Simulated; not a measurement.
# MoN4H6 at 3 levels of theory: results, times and hardware

MoN4H6 has 11 atoms, and is taken here with a charge of +1 and with spin multiplicity 2. A run at the PBE0-D4/def2-TZVP level (200 basis functions) needed 5.5 s, on 4 threads of an Arm Neoverse V2, building on an earlier run. Every run below took under ten seconds.

Neighbour distances: Mo–N 1.74 to 1.95 Å, N–H 1.02 Å. Single points, computed with an electronic-structure code. Settings: def2-TZVP (200 functions); unrestricted; no search from other starts; core potential; started from an earlier run. Each run used 4 threads of an Arm Neoverse V2.
- PBE-D4: 3.3 s; energy −290.50809 hartree
- r²SCAN-D4: 8.5 s; energy −290.63579 hartree
- PBE0-D4: 5.5 s; energy −290.43075 hartree

No ratio to PBE-D4 is drawn for r²SCAN-D4 or PBE0-D4, because of a start from an earlier run.

The PBE0-D4 run was launched with `dft run in.yaml --threads 4 --pin off --events-out ev --progress --plain --max-ram 3916MiB`.

Each time is the wall time of a single run on a shared host, where other jobs can slow it. The program was a development build of December 2026, and later builds may differ in speed. Results belong to these settings; their convergence is not shown here.
